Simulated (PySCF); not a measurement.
C2H14BNSi3: results and run times by method

C2H14BNSi3 (SMILES CB(C)[SiH2]N([SiH3])[SiH3]) has 21 atoms, and is taken here as neutral and with spin multiplicity 1. An NMR calculation at the PBE0/pcSseg-1 level (210 basis functions) needed 44 s in PySCF, on 1 thread of an Arm Neoverse V1.

Neighbour distances include: Si–N 1.75 to 1.77 Å, B–Si 2.03 Å, B–C 1.56 to 1.57 Å, Si–H 1.50 to 1.51 Å. TDDFT calculation with polarisability, run with PySCF 2.14.0 (with in-house routines). Settings: def2-SVPD (264 functions); density fitting; continuum solvent, acetone. CAM-B3LYP (6 singlets) took 84 s on 1 thread of an Arm Neoverse V1. Result: lowest singlet excitation 4.56 eV, HOMO–LUMO gap 8.19 eV.

The geometry is the same as above. NMR calculation, computed with PySCF 2.14.0 (with in-house routines). Settings: pcSseg-1 (210 functions); density fitting; continuum solvent, chloroform. PBE0 took 44 s on 1 thread of an Arm Neoverse V1. Result: mean C shielding 163.1 ppm, mean H shielding 27.97 ppm, HOMO–LUMO gap 5.71 eV.

Each time is the wall time of a single run on a shared host, where other jobs can slow it. Results belong to these settings; their convergence is not shown here.
